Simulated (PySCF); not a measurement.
# Timings for C7H9F: BP86 and PBE0

C7H9F (SMILES CC(C)C=C1C=C1F) has 17 atoms, and is taken here as neutral and with spin multiplicity 1. A TDDFT calculation at the PBE0/def2-SVPD level (235 basis functions) needed 46 s in PySCF, on 1 thread of an Arm Neoverse V1. Every run below took under a minute.

Neighbour distances: C–F 1.32 Å, C–C 1.31 to 1.53 Å, C–H 1.06 to 1.09 Å. TDDFT calculations with polarisability, computed with PySCF 2.14.0 (with in-house routines). Settings: density fitting. Hardware for each run: 1 thread of an Arm Neoverse V1.

| Method | Basis | Lowest singlet excitation (eV) | HOMO–LUMO gap (eV) | Wall time | Notes |
| --- | --- | --- | --- | --- | --- |
| BP86 | 3-21G (90 functions) | 4.62 | 3.96 | 8.5 s | 1 singlet and 2 triplets; Tamm–Dancoff; continuum solvent, methanol |
| PBE0 | def2-SVPD (235 functions) | 4.64 | 5.73 | 46 s | 6 singlets and 2 triplets; also fields on a grid |

No ratio is drawn from the two times, since the runs differ in settings.

Times are wall-clock times, each measured once on a host shared with other jobs, which makes it rough. The results hold for the settings shown, and need not be converged.
